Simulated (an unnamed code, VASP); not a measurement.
# What HSE06 cost for Cs8Pb7SnCl24

The system is a supercell of composition Cs8Pb7SnCl24. A run at the HSE06 level (40 atoms, 1×1×1 shifted k mesh) took 21 s in the unnamed code, on one NVIDIA GB300 GPU and 8 threads of an Arm Neoverse V2.

Cell: 40 atoms, edges of 11.234 Å, angles of 90°, 35.45 Å³ per atom. Single point with forces, populations and analysis of states, computed with the unnamed code. Settings: plane waves to 420 eV with PAW; a 1×1×1 shifted k mesh; no spin polarisation; symmetry off. HSE06 took 21 s on one NVIDIA GB300 GPU and 8 threads of an Arm Neoverse V2. Result: gap 4.11 eV, largest force 0.042 eV/Å.

The cell is the same as above. Single point with forces, stress and fields on a grid, run with VASP 6.6.1. Settings: plane waves to 400 eV with PAW (Cl, Cs_sv, Pb_d, Sn_d); a 1×1×1 shifted k mesh; no spin polarisation; symmetry off. PBEsol result: gap 3.21 eV, pressure −0.8 GPa, largest force 0.032 eV/Å.

The HSE06 run was launched with `dft run in.yaml --threads 8 --pin off --max-ram 118750MiB --runs-dir r --events-out ev --progress --plain --backend cuda --devices 0,`.

Times are wall-clock times, each measured once on a host shared with other jobs, which makes it rough. Other jobs may have used the GPU too. The times of the unnamed code are those of a development build of December 2026. Gaps lie between the cell's highest filled and lowest empty level on the k mesh. Results belong to these settings; their convergence is not shown here.
